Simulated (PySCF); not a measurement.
# CH6Cl2OSi2: results and run times by method

CH6Cl2OSi2 (SMILES [SiH3]O[SiH](Cl)CCl) has 12 atoms, and is taken here as neutral and with spin multiplicity 1. An NMR calculation at the B3LYP/pcSseg-1 level (160 basis functions) took 21 s in PySCF, on 1 thread of an Arm Neoverse V1.

Neighbour distances include: Si–Cl 2.06 Å, C–Cl 1.79 Å, Si–O 1.64 to 1.67 Å, Si–C 1.88 Å. NMR calculations, run with PySCF 2.14.0 (with in-house routines). Settings: pcSseg-1 (160 functions); density fitting. Each run used 1 thread of an Arm Neoverse V1.
- LDA: 20 s; mean C shielding 143.5 ppm, mean H shielding 26.14 ppm, HOMO–LUMO gap 5.83 eV
- PBE: 28 s; mean C shielding 144.2 ppm, mean H shielding 26.71 ppm, HOMO–LUMO gap 5.97 eV
- B3LYP: 21 s; mean C shielding 143.4 ppm, mean H shielding 27.12 ppm, HOMO–LUMO gap 7.93 eV
- BHandHLYP: 16 s; mean C shielding 149.9 ppm, mean H shielding 27.32 ppm, HOMO–LUMO gap 10.76 eV
- PBE0: 18 s; mean C shielding 150.0 ppm, mean H shielding 26.94 ppm, HOMO–LUMO gap 8.39 eV

With matching settings and hardware, PBE0 took about 0.63 times as long as PBE. A ratio under one can come from fewer iterations or a quieter host.

Times are wall-clock times, each measured once on a host shared with other jobs, which makes it rough. Results belong to these settings; their convergence is not shown here.
